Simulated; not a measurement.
# CaAl: results and run times by method

CaAl has 2 atoms, and is taken here with a charge of +1 and with spin multiplicity 1. A run at the PBE0-D4/def2-SVP level (42 basis functions) needed 1.2 s, on 2 threads of an Intel Xeon at 2.5 GHz (Skylake/Cascade Lake). Every run below took under ten seconds.

Neighbour distances: Ca–Al 3.55 Å. Single points, run with an electronic-structure code. Each run used 2 threads of an Intel Xeon at 2.5 GHz (Skylake/Cascade Lake).

| Method | Basis | Energy (hartree) | Wall time | Notes |
| --- | --- | --- | --- | --- |
| LDA | def2-TZVPP | −916.85677 | 3.0 s |  |
| PBE-D4 | def2-TZVPP | −919.39871 | 6.5 s |  |
| r²SCAN-D4 | def2-TZVPP | −919.67236 | 2.9 s |  |
| B3LYP-D4 | def2-TZVPP | −919.80172 | 2.2 s |  |
| PBE0-D4 | def2-SVP (42 functions) | −919.29236 | 1.2 s |  |
| ωB97M-V | def2-TZVPP | −919.71266 | 5.4 s |  |
| B2PLYP | def2-TZVPP | −919.49321 | 2.7 s | 10 frozen orbitals |

At the same numerical settings on the same kind of machine, r²SCAN-D4/def2-TZVPP took about 0.44 times as long as PBE-D4/def2-TZVPP, ωB97M-V/def2-TZVPP about 0.83 times and B2PLYP/def2-TZVPP about 0.42 times. A ratio under one can come from fewer iterations or a quieter host. No ratio to PBE-D4/def2-TZVPP is drawn for PBE0-D4/def2-SVP, since the runs differ in settings.

The PBE0-D4/def2-SVP run was launched with `dft run input.yaml --threads 2 --pin off --max-ram 5120MiB --backend cpu --events-out ev --progress --plain --runs-dir out`.

Each time is the wall time of a single run on a host shared with other jobs, which makes it rough. The program was a development build of December 2026, and later builds may differ in speed. Unless noted, its times include a search for a lower state from other starts. Results belong to these settings; their convergence is not shown here.
